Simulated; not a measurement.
Timings for Zr33O64: PBEsol and HSE06

The system is a supercell of composition Zr33O64 with a charge of +3 per cell. A run at the HSE06 level (97 atoms, 1×1×1 shifted k mesh) finished in 1.8 min, on one NVIDIA GB300 GPU and 8 threads of an Arm Neoverse V2. Every run below took under five minutes.

Cell: 97 atoms, edges of 10.256, 10.423 and 10.590 Å, angles of 90°, 99.6° and 90°, 11.51 Å³ per atom. Single point with forces, populations and analysis of states, run with an electronic-structure code. Settings: plane waves to 420 eV with PAW; a 1×1×1 shifted k mesh; spin-polarised; symmetry off. HSE06 took 1.8 min on one NVIDIA GB300 GPU and 8 threads of an Arm Neoverse V2. Result: gap 1.67 eV, largest force 0.407 eV/Å, net moment 1.00 μB.

Starting cell: 97 atoms, edges of 10.256, 10.423 and 10.590 Å, angles of 90°, 99.6° and 90°, 11.51 Å³ per atom. Its atoms' positions may differ from those above. Relaxation of the atoms, computed with an electronic-structure code. Further output: populations. Settings: plane waves to 420 eV with PAW; a 1×1×1 shifted k mesh; spin-polarised; symmetry off. PBEsol took 16 s on one NVIDIA GB300 GPU and 8 threads of an Arm Neoverse V2. Result: gap 0.52 eV, net moment 1.00 μB.

The HSE06 run was launched with:
    dft run in.yaml --threads 8 --pin off --max-ram 118750MiB --runs-dir r --events-out ev --progress --plain --backend cuda --devices 0,

Each time is the wall time of a single run on a shared host, where other jobs can slow it. Other jobs may have used the GPU too. The program was a development build of December 2026, and later builds may differ in speed. With spin, its times can include a search for a lower state. Gaps lie between the cell's highest filled and lowest empty level on the k mesh. The results hold for the settings shown, and need not be converged.
